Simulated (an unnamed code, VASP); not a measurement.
# Li2O: results and run times by method

The system is a crystal of composition Li2O. A relaxation of cell and atoms at the r²SCAN+rVV10 level (6 atoms, 12×12×4 k mesh) needed 9.4 s in the unnamed code, on 2 threads of an Intel Xeon Platinum 8488C (Sapphire Rapids).

Starting cell: 6 atoms, space group P6_3/mmc, edges of 3.197, 3.197 and 5.191 Å, angles of 90°, 90° and 120°, 7.66 Å³ per atom. Relaxation of cell and atoms, run with the unnamed code. Settings: plane waves to 500 eV with PAW; a 12×12×4 k mesh; no spin polarisation. r²SCAN+rVV10 took 9.4 s on 2 threads of an Intel Xeon Platinum 8488C (Sapphire Rapids). Result: relaxed volume 7.54 Å³/atom, gap 6.41 eV.

Another cell: 6 atoms, space group P6_3/mmc, edges of 2.975, 2.975 and 9.818 Å, angles of 90°, 90° and 120°, 12.54 Å³ per atom. Single point with forces and stress, computed with VASP 6.6.1. Settings: plane waves to 750 eV with PAW (Li_sv, O); a 5×5×1 k mesh; no spin polarisation. PBE result: no gap, pressure 0.1 GPa, largest force 0.049 eV/Å.

The r²SCAN+rVV10 run was launched with `dft run input.yaml --threads 2 --pin off --max-ram 2211MiB --backend cpu --events-out ev --progress --plain --runs-dir out`.

Times are wall-clock times, each measured once on a host shared with other jobs, which makes it rough. The unnamed code was a development build of December 2026, and later builds may differ in speed. Gaps are read on the k mesh, which can miss the band edges. The 5×5×1 mesh is coarse, and a denser one would cost more. The results hold for the settings shown, and need not be converged.
